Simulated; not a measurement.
# How long does B3LYP take for AlSi2H7O2?

AlSi2H7O2 has 12 atoms, and is taken here as neutral and with spin multiplicity 1. A geometry optimisation at the B3LYP-D4/def2-SVP level (117 basis functions) finished in 34 s, on 4 threads of an Arm Neoverse V1.

Neighbour distances at the start: Si–O 1.65 to 1.68 Å, Al–O 1.72 Å, Si–H 1.49 to 1.50 Å, O–H 0.98 Å. No bond of normal length joins AlSiH3O and SiH4O, which come within 2.77 Å. Geometry optimisation, run with an electronic-structure code. Settings: 6-31G* (101 functions). PBE0-D4 took 63 s on 2 threads of an Arm Neoverse V1. Result: energy −975.60340 hartree, dipole 2.11 D.

Neighbour distances at the start: Si–O 1.66 to 1.68 Å, Al–O 1.72 Å, Si–H 1.49 to 1.50 Å, O–H 0.99 Å. No bond of normal length joins AlSiH3O and SiH4O, which come within 2.77 Å. Geometry optimisation, run with an electronic-structure code. Settings: def2-SVP (117 functions). B3LYP-D4 took 34 s on 4 threads of an Arm Neoverse V1. Result: energy −975.88936 hartree, dipole 3.31 D.

The B3LYP-D4/def2-SVP run was launched with `dft run input.yaml --threads 4 --pin off --max-ram 5120MiB --backend cpu --events-out ev --progress --plain --runs-dir out`.

Times are wall-clock times, each measured once on a host shared with other jobs, which makes it rough. The program was a development build of December 2026, and later builds may differ in speed. Unless noted, its times include a search for a lower state from other starts. Results belong to these settings; their convergence is not shown here.
